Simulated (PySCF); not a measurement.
# C7H6O at 2 levels of theory: results, times and hardware

C7H6O (SMILES C#CC#CCC(C)=O) has 14 atoms, and is taken here as neutral and with spin multiplicity 1. A TDDFT calculation at the PBE0/def2-SVPD level (211 basis functions) finished in 19 s in PySCF, on 1 thread of an Intel Xeon 6975P-C (Granite Rapids). Every run below took under a minute.

Neighbour distances: C–O 1.20 Å, C–C 1.20 to 1.53 Å, C–H 1.05 to 1.10 Å. TDDFT calculations with polarisability, run with PySCF 2.14.0 (with in-house routines). Settings: density fitting. Hardware for each run: 1 thread of an Intel Xeon 6975P-C (Granite Rapids).
- LDA (ANO-RCC-VDZP, 142 functions; 3 singlets; continuum solvent, methanol): 8.6 s; lowest singlet excitation 4.00 eV, HOMO–LUMO gap 3.81 eV
- PBE0 (def2-SVPD, 211 functions; 6 singlets and 2 triplets): 19 s; lowest singlet excitation 4.39 eV, HOMO–LUMO gap 6.16 eV

No ratio is drawn from the two times, since the runs differ in settings.

Each time is the wall time of a single run on a shared host, where other jobs can slow it. Results belong to these settings; their convergence is not shown here.
